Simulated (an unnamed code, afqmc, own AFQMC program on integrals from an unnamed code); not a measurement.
# Timings for AlGeH2: PBE, CCSD(T) and more

AlGeH2 has 4 atoms, and is taken here as neutral and with spin multiplicity 2. A run at the CCSD(T)/def2-QZVPPD level (237 basis functions) finished in 16 s in the unnamed code, on one NVIDIA H100 GPU and 1 thread of an AMD EPYC 7R13 (Zen 3).

Neighbour distances: Al–Ge 2.43 Å, Ge–H 1.68 Å. Single points, computed with the unnamed code.

| Method | Basis | Energy (hartree) | Correlation energy (hartree) | Wall time | Hardware | Notes |
| --- | --- | --- | --- | --- | --- | --- |
| PBE | cc-pVDZ (55 functions) | −2320.10126 | – | 1.7 s | 1 thread, AMD EPYC 7B13 (Zen 3) | unrestricted |
| r²SCAN | cc-pVDZ (55 functions) | −2320.51105 | – | 3.8 s | 1 thread, AMD EPYC 7B13 (Zen 3) | unrestricted |
| HF | cc-pVDZ (55 functions) | −2318.36494 | – | 1.1 s | 1 thread, AMD EPYC 7B13 (Zen 3) | unrestricted |
| B3LYP | cc-pVDZ (55 functions) | −2320.62183 | – | 2.3 s | 1 thread, AMD EPYC 7B13 (Zen 3) | unrestricted |
| HSE06 | cc-pVDZ (55 functions) | −2320.17082 | – | 2.6 s | 1 thread, AMD EPYC 7B13 (Zen 3) | unrestricted |
| PBE0 | cc-pVDZ (55 functions) | −2320.17625 | – | 2.5 s | 1 thread, AMD EPYC 7B13 (Zen 3) | unrestricted |
| B2PLYP | cc-pVDZ (55 functions) | −2320.00746 | – | 2.4 s | 1 thread, AMD EPYC 7B13 (Zen 3) | 19 frozen orbitals; unrestricted |
| MP2 | def2-mTZVP (64 functions) | −2318.50741 | −0.11894 | 1.9 s | 1 thread, AMD EPYC 7B13 (Zen 3) | 19 frozen orbitals; unrestricted |
| RPA@PBE | cc-pVDZ (55 functions) | −2318.62939 | −0.29240 | 2.0 s | 1 thread, AMD EPYC 7B13 (Zen 3) | 19 frozen orbitals; unrestricted |
| SC-NEVPT2(3,10) | cc-pVDZ (55 functions) | −2318.51143 | – | 7.5 s | 1 thread, AMD EPYC 7B13 (Zen 3) | frozen core; restricted open-shell |
| CCSD(T) | cc-pVDZ (55 functions) | −2318.54450 | −0.17956 | 3.9 s | 1 thread, AMD EPYC 7B13 (Zen 3) | 19 frozen orbitals; unrestricted |
| CCSD(T) | def2-QZVPPD (237 functions) | −2318.67004 | −0.21831 | 16 s | 1 × NVIDIA H100 + 1 thread, AMD EPYC 7R13 (Zen 3) | 19 frozen orbitals; unrestricted |
| CCSDT(Q) | cc-pVDZ (55 functions) | −2318.54632 | −0.18138 | 18 s | 1 thread, AMD EPYC 7B13 (Zen 3) | 19 frozen orbitals; unrestricted |

No ratio to PBE/cc-pVDZ is drawn for the higher levels, because of different hardware or settings or searches for a lower state. CCSDT(Q)/cc-pVDZ lies 1.82 millihartree below CCSD(T)/cc-pVDZ.

The geometry is the same as above. Single point, run with afqmc (an in-house AFQMC program). Settings: aug-cc-pVDZ (81 functions); unrestricted; 9 correlated electrons; integrals made beforehand. AFQMC/HF (phaseless, with the HF trial state; statistical error 0.89 millihartree) result: energy −2318.55381 hartree.

The CCSD(T)/def2-QZVPPD run was launched with `dft run in.yaml --threads 1 --pin off --events-out ev --progress --plain --max-ram 24576MiB --backend cuda --devices 0, --max-vram 18GiB`.

Times are wall-clock times, each measured once on a host shared with other jobs, which makes it rough. Other jobs may have used the GPU too. The unnamed code was a development build of December 2026, and later builds may differ in speed. Unless noted, its times include a search for a lower state from other starts. Results belong to these settings; their convergence is not shown here.
